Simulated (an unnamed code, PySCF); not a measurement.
# How long does CCSD(T) take for C5H2N2O2?

C5H2N2O2 (SMILES N#Cc1ocnc1C=O) has 11 atoms, and is taken here as neutral and with spin multiplicity 1. A run at the CCSD(T)/def2-SVP level (136 basis functions) needed 34 s in the unnamed code, on 4 threads of an Arm Neoverse V1.

Neighbour distances: C–O 1.21 to 1.36 Å, C–N 1.17 to 1.38 Å, C–C 1.39 to 1.47 Å, C–H 1.09 to 1.12 Å. Single points, run with the unnamed code. Hardware for each run: 4 threads of an Arm Neoverse V1.

| Method | Basis | Energy (hartree) | Correlation energy (hartree) | Wall time | Notes |
| --- | --- | --- | --- | --- | --- |
| MP2 | def2-TZVPP (307 functions) | −450.84869 | −1.60177 | 11 s | 9 frozen orbitals |
| CCSD(T) | def2-SVP (136 functions) | −450.10541 | −1.38138 | 34 s | 9 frozen orbitals |

No cost ratio is given, since the runs differ in settings.

Another geometry was used too. Neighbour distances: C–O 1.20 to 1.35 Å, C–N 1.15 to 1.37 Å, C–C 1.39 to 1.46 Å, C–H 1.07 to 1.10 Å. NMR calculation, run with PySCF 2.14.0 (with in-house routines). Settings: IGLO-II (210 functions); density fitting; PBE0. Result: mean C shielding 41.2 ppm, mean H shielding 23.21 ppm, HOMO–LUMO gap 5.29 eV.

Another geometry was used too. Neighbour distances: C–O 1.20 to 1.35 Å, C–N 1.15 to 1.36 Å, C–C 1.39 to 1.47 Å, C–H 1.07 to 1.11 Å. Single point, computed with the unnamed code. Settings: def2-SVP (136 functions); no search from other starts. r²SCAN-D4 took 6.0 s on 2 threads of an Intel Xeon at 2.5 GHz (Skylake/Cascade Lake). Result: energy −451.05008 hartree, HOMO–LUMO gap 3.06 eV.

The CCSD(T)/def2-SVP run was launched with `dft run input.yaml --threads 4 --pin off --max-ram 7830MiB --events-out events.jsonl --progress --plain --runs-dir runs`.

Times are wall-clock times, each measured once on a host shared with other jobs, which makes it rough. The unnamed code was a development build of December 2026, and later builds may differ in speed. Unless noted, its times include a search for a lower state from other starts. The results hold for the settings shown, and need not be converged.
